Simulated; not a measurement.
# What PBE and CCSD(T) cost for CH5BFNSi

CH5BFNSi (SMILES C[Si]1(F)BN1) has 10 atoms, and is taken here as neutral and with spin multiplicity 1. A run at the CCSD(T)/def2-TZVPP level (236 basis functions) needed 90 s, on 4 threads of an Arm Neoverse V1. Every run below took under five minutes.

Neighbour distances include: Si–F 1.60 Å, Si–N 1.73 Å, Si–C 1.85 Å, B–Si 1.91 Å. Single points, computed with an electronic-structure code. Each one ran with 4 threads of an Arm Neoverse V1.

| Method | Basis | Energy (hartree) | Correlation energy (hartree) | HOMO–LUMO gap (eV) | Dipole (D) | Wall time | Notes |
| --- | --- | --- | --- | --- | --- | --- | --- |
| PBE-D4 | def2-TZVPP (236 functions) | −509.83830 | – | 4.46 | 2.08 | 2.1 s | also forces |
| r²SCAN-D4 | def2-TZVPP (236 functions) | −510.10481 | – | 4.98 | 2.08 | 3.9 s | also forces |
| PBE0-D4 | def2-TZVPP (236 functions) | −509.88081 | – | 6.61 | – | 2.2 s |  |
| ωB97M-V | def2-TZVPP (236 functions) | −510.14437 | – | 10.65 | 2.05 | 9.0 s | also forces |
| ωB97X-V | def2-TZVPP (236 functions) | −510.12653 | – | 11.09 | – | 6.5 s |  |
| B2PLYP | def2-TZVPP (236 functions) | −509.96292 | – | – | – | 4.3 s | 9 frozen orbitals |
| MP2 | def2-QZVPP (448 functions) | −509.40001 | −0.90831 | – | – | 16 s | 9 frozen orbitals |
| CCSD(T) | def2-TZVPP (236 functions) | −509.38152 | −0.90953 | – | – | 90 s | 9 frozen orbitals |

With matching settings and hardware, r²SCAN-D4/def2-TZVPP took about 1.9 times as long as PBE-D4/def2-TZVPP, and ωB97M-V/def2-TZVPP about 4.3 times. No ratio to PBE-D4/def2-TZVPP is drawn for the other higher levels, since the runs differ in settings.

The CCSD(T)/def2-TZVPP run was launched with `dft run in.yaml --threads 4 --pin off --events-out ev --progress --plain --max-ram 10444MiB`.

Times are wall-clock times, each measured once on a host shared with other jobs, which makes it rough. The program was a development build of December 2026, and later builds may differ in speed. Unless noted, its times include a search for a lower state from other starts. The results hold for the settings shown, and need not be converged.
